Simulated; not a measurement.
# Mg14AlSn: results and run times by method

The system is a crystal of composition Mg14AlSn. A run at the r²SCAN level (16 atoms, 6×6×4 k mesh) finished in 2.5 min, on 1 thread of an Arm Neoverse V2. Every run below took under five minutes.

Cell: 16 atoms, space group P-6m2, edges of 6.326, 6.326 and 10.368 Å, angles of 90°, 90° and 120°, 22.46 Å³ per atom. Single points with forces, stress, populations, fields on a grid and field gradients, computed with an electronic-structure code. Settings: no spin polarisation. Each one ran with 1 thread of an Arm Neoverse V2.
- PBE (plane waves to 420 eV with PAW; 6×6×3 mesh): 51 s; no gap, pressure 0.1 GPa, largest force 0.049 eV/Å
- r²SCAN (plane waves to 500 eV with PAW; 6×6×4 mesh): 2.5 min; no gap, pressure −0.7 GPa, largest force 0.055 eV/Å

No ratio is drawn from the two times, since the runs differ in settings.

The r²SCAN run was launched with `dft run input.yaml --threads 1 --pin off --max-ram 2560MiB --backend cpu --events-out ev --progress --plain --runs-dir out`.

Times are wall-clock times, each measured once on a host shared with other jobs, which makes it rough. The times of the program are those of a development build of December 2026. Results belong to these settings; their convergence is not shown here.
